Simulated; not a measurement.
# The cost of calculations on C4H6AlCl

C4H6AlCl (SMILES C#C[CH2][Al]([CH3])[Cl]) has 12 atoms, and is taken here as neutral and with spin multiplicity 1. A run at the CCSD(T)/def2-SVP level (122 basis functions) finished in 5.7 s, on 2 threads of an Intel Xeon 6975P-C (Granite Rapids).

Neighbour distances: Al–Cl 2.13 Å, Al–C 1.95 to 1.98 Å, C–C 1.21 to 1.45 Å, C–H 1.07 to 1.11 Å. Single points, computed with an electronic-structure code. Each one ran with 2 threads of an Intel Xeon 6975P-C (Granite Rapids).
- MP2 (def2-TZVPP, 292 functions; 14 frozen orbitals): 6.3 s; energy −857.39949 hartree, correlation energy −0.91099 hartree
- CCSD(T) (def2-SVP, 122 functions; 14 frozen orbitals): 5.7 s; energy −856.88061 hartree, correlation energy −0.80577 hartree

No cost ratio is given, since the runs differ in settings.

Another geometry was used too. Neighbour distances: Al–Cl 2.03 Å, Al–C 1.99 to 2.02 Å, C–C 1.20 to 1.44 Å, C–H 1.05 to 1.10 Å. Single point, computed with an electronic-structure code. Settings: def2-SVP (122 functions); no search from other starts. r²SCAN-D4 took 1.3 s on 2 threads of an Intel Xeon 6975P-C (Granite Rapids). Result: energy −858.18810 hartree, HOMO–LUMO gap 4.65 eV.

The CCSD(T)/def2-SVP run was launched with `dft run input.yaml --threads 2 --pin off --max-ram 5220MiB --events-out events.jsonl --progress --plain --runs-dir runs`.

Each time is the wall time of a single run on a shared host, where other jobs can slow it. The times of the program are those of a development build of December 2026. Unless noted, its times include a search for a lower state from other starts. The results hold for the settings shown, and need not be converged.
